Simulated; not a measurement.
# The cost of calculations on CH2BOSi

CH2BOSi (SMILES [O-][Si]1=CB1) has 6 atoms, and is taken here with a charge of −1 and with spin multiplicity 1. A run at the CCSD(T)/def2-TZVPPD level (196 basis functions) needed 62 s, on 2 threads of an Arm Neoverse V1. Every run below took under five minutes.

Neighbour distances include: Si–O 1.55 Å, Si–C 1.75 Å, B–Si 1.89 Å, B–C 1.50 Å. Single points, computed with an electronic-structure code. Settings: def2-TZVPPD (196 functions). Hardware for each run: 2 threads of an Arm Neoverse V1.
- PBE-D4: 2.7 s; energy −428.65306 hartree
- r²SCAN-D4: 5.5 s; energy −428.86138 hartree
- B3LYP-D4: 4.1 s; energy −428.99537 hartree
- PBE0-D4: 3.5 s; energy −428.67830 hartree, HOMO–LUMO gap 4.74 eV
- ωB97M-V: 13 s; energy −428.89576 hartree
- CCSD(T) (8 frozen orbitals): 62 s; energy −428.23206 hartree, correlation energy −0.67257 hartree

At the same numerical settings on the same kind of machine, r²SCAN-D4 took about 2.0 times as long as PBE-D4, ωB97M-V about 4.6 times and CCSD(T) about 23 times.

The CCSD(T) run was launched with `dft run in.yaml --threads 2 --pin off --events-out ev --progress --plain --max-ram 4352MiB`.

Each time is the wall time of a single run on a host shared with other jobs, which makes it rough. The times of the program are those of a development build of December 2026. Unless noted, its times include a search for a lower state from other starts. The results hold for the settings shown, and need not be converged.
